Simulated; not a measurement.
# CH3AlGa: results and run times by method

CH3AlGa has 6 atoms, and is taken here with a charge of −1 and with spin multiplicity 1. A run at the CCSD(T)/def2-SVPD level (106 basis functions) needed 47 s, on 2 threads of an AMD EPYC (Zen 3). Every run below took under a minute.

Neighbour distances: Ga–Al 2.58 Å, Al–C 1.88 Å, Ga–H 1.91 Å, C–H 1.11 Å. Single points, run with an electronic-structure code. Hardware for each run: 2 threads of an AMD EPYC (Zen 3).

| Method | Basis | Energy (hartree) | Correlation energy (hartree) | Wall time | Notes |
| --- | --- | --- | --- | --- | --- |
| MP2 | def2-TZVPPD (190 functions) | −2205.21192 | −0.48618 | 35 s | 15 frozen orbitals |
| CCSD(T) | def2-SVPD (106 functions) | −2204.83621 | −0.48633 | 47 s | 15 frozen orbitals |

No cost ratio is given, since the runs differ in settings.

The CCSD(T)/def2-SVPD run was launched with `dft run input.yaml --threads 2 --pin off --max-ram 4350MiB --events-out events.jsonl --progress --plain --runs-dir runs`.

Times are wall-clock times, each measured once on a host shared with other jobs, which makes it rough. The program was a development build of December 2026, and later builds may differ in speed. Unless noted, its times include a search for a lower state from other starts. The results hold for the settings shown, and need not be converged.
